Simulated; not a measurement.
# How long does r²SCAN take for C6H5ClO2?

C6H5ClO2 (SMILES O=C(O)C1=CCC=C1Cl) has 14 atoms, and is taken here as neutral and with spin multiplicity 1. A run at the r²SCAN-D4/def2-SVP level (155 basis functions) finished in 2.6 s, on 4 threads of an Arm Neoverse V1. Every run below took under ten seconds.

Neighbour distances include: C–Cl 1.71 Å, C–O 1.20 to 1.35 Å, C–C 1.34 to 1.49 Å, O–H 0.97 Å. Single points, run with an electronic-structure code. Each one ran with 4 threads of an Arm Neoverse V1.

| Method | Basis | Energy (hartree) | Wall time | Notes |
| --- | --- | --- | --- | --- |
| r²SCAN-D4 | def2-SVP (155 functions) | −841.61978 | 2.6 s | no search from other starts |
| HF | STO-3G (54 functions) | −829.53849 | 0.28 s |  |

No cost ratio is given, since the runs differ in settings.

The r²SCAN-D4/def2-SVP run was launched with `dft run input.yaml --threads 4 --pin off --max-ram 7830MiB --events-out events.jsonl --progress --plain --runs-dir runs`.

Times are wall-clock times, each measured once on a host shared with other jobs, which makes it rough. The program was a development build of December 2026, and later builds may differ in speed. Unless noted, its times include a search for a lower state from other starts. Results belong to these settings; their convergence is not shown here.
